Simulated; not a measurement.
# What r²SCAN and CCSD(T) cost for C3H7BeBr

C3H7BeBr (SMILES C[CH](C)[Be][Br]) has 12 atoms, and is taken here as neutral and with spin multiplicity 1. A run at the CCSD(T)/def2-SVP level (118 basis functions) needed 23 s, on 2 threads of an Arm Neoverse V2.

Neighbour distances: Be–Br 1.97 Å, C–C 1.54 Å, Be–C 1.69 Å, C–H 1.11 to 1.12 Å. Single points, computed with an electronic-structure code. Each one ran with 2 threads of an Arm Neoverse V2.
- MP2 (def2-TZVPP, 258 functions; 12 frozen orbitals): 8.1 s; energy −2705.71875 hartree, correlation energy −0.87099 hartree
- CCSD(T) (def2-SVP, 118 functions; 12 frozen orbitals): 23 s; energy −2705.14984 hartree, correlation energy −0.76093 hartree

No ratio is drawn from the two times, since the runs differ in settings.

Another geometry was used too. Neighbour distances: Be–Br 1.95 Å, C–C 1.54 Å, Be–C 1.74 Å, C–H 1.09 to 1.10 Å. Single point, computed with an electronic-structure code. Settings: def2-SVP (118 functions); no search from other starts. r²SCAN-D4 took 2.4 s on 2 threads of an Arm Neoverse V2. Result: energy −2706.98815 hartree.

The CCSD(T)/def2-SVP run was launched with `dft run input.yaml --threads 2 --pin off --max-ram 4350MiB --events-out events.jsonl --progress --plain --runs-dir runs`.

Each time is the wall time of a single run on a host shared with other jobs, which makes it rough. The program was a development build of December 2026, and later builds may differ in speed. Unless noted, its times include a search for a lower state from other starts. Results belong to these settings; their convergence is not shown here.
